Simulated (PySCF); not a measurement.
# C4H4F3N3 at 2 levels of theory: results, times and hardware

C4H4F3N3 (SMILES Cn1cnc(C(F)(F)F)n1) has 14 atoms, and is taken here as neutral and with spin multiplicity 1. A TDDFT calculation at the PBE0/def2-SVPD level (241 basis functions) finished in 55 s in PySCF, on 1 thread of an Intel Xeon Platinum 8488C (Sapphire Rapids).

Neighbour distances include: C–F 1.34 Å, N–N 1.33 Å, C–N 1.31 to 1.43 Å, C–C 1.49 Å. TDDFT calculations with polarisability, run with PySCF 2.14.0 (with in-house routines). Settings: density fitting. Hardware for each run: 1 thread of an Intel Xeon Platinum 8488C (Sapphire Rapids).
- KT3 (STO-3G, 54 functions; 3 singlets and 5 triplets): 11 s; lowest singlet excitation 5.58 eV, HOMO–LUMO gap 5.42 eV
- PBE0 (def2-SVPD, 241 functions; 6 singlets and 2 triplets): 55 s; lowest singlet excitation 6.21 eV, HOMO–LUMO gap 7.78 eV

No ratio is drawn from the two times, since the runs differ in settings.

Each time is the wall time of a single run on a host shared with other jobs, which makes it rough. Results belong to these settings; their convergence is not shown here.
